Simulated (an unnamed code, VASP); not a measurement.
# Cu14Ge: results and run times by method

The system is a slab of composition Cu14Ge. A relaxation of the atoms at the r²SCAN level (15 atoms, 9×9×1 k mesh) finished in 1.8 min in the unnamed code, on 4 threads of an Intel Xeon 6975P-C (Granite Rapids).

Starting cell: 15 atoms, edges of 4.383, 4.383 and 20.265 Å, angles of 90°, 90° and 120°. Relaxation of the atoms, computed with the unnamed code. Further output: fields on a grid. Settings: plane waves to 500 eV with PAW (an earlier set); a 9×9×1 k mesh; no spin polarisation. r²SCAN took 1.8 min on 4 threads of an Intel Xeon 6975P-C (Granite Rapids). Result: no gap.

Another structure of this composition, at the start: 15 atoms, edges of 4.445, 4.445 and 20.381 Å, angles of 90°, 90° and 120°. Relaxation of the atoms, run with VASP 6.6.1. Settings: plane waves to 520 eV with PAW (Cu, Ge_d); a 9×9×1 k mesh; no spin polarisation; PBE. Result: no gap.

The r²SCAN run was launched with `dft run input.yaml --threads 4 --pin off --max-ram 10240MiB --backend cpu --events-out ev --progress --plain --runs-dir out`.

Each time is the wall time of a single run on a host shared with other jobs, which makes it rough. The times of the unnamed code are those of a development build of December 2026. The results hold for the settings shown, and need not be converged.
